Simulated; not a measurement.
# How long does r²SCAN take for InAlNH2Cl?

InAlNH2Cl has 6 atoms, and is taken here as neutral and with spin multiplicity 1. A run at the r²SCAN-D4/def2-SVP level (86 basis functions) needed 1.9 s, on 1 thread of an Intel Xeon 6975P-C (Granite Rapids).

Neighbour distances include: In–Al 2.81 Å, In–N 2.55 Å, Al–Cl 2.07 Å, Al–N 1.94 Å. Single points, computed with an electronic-structure code. Hardware for each run: 1 thread of an Intel Xeon 6975P-C (Granite Rapids).

| Method | Basis | Energy (hartree) | HOMO–LUMO gap (eV) | Wall time | Notes |
| --- | --- | --- | --- | --- | --- |
| r²SCAN-D4 | def2-SVP (86 functions) | −948.53971 | 1.67 | 1.9 s | no search from other starts; core potential |
| HF | STO-3G (52 functions) | −6431.43011 | – | 0.52 s |  |

No ratio is drawn from the two times, since the runs differ in settings.

The r²SCAN-D4/def2-SVP run was launched with `dft run input.yaml --threads 1 --pin off --max-ram 2610MiB --events-out events.jsonl --progress --plain --runs-dir runs`.

Times are wall-clock times, each measured once on a host shared with other jobs, which makes it rough. The program was a development build of December 2026, and later builds may differ in speed. Unless noted, its times include a search for a lower state from other starts. The results hold for the settings shown, and need not be converged.
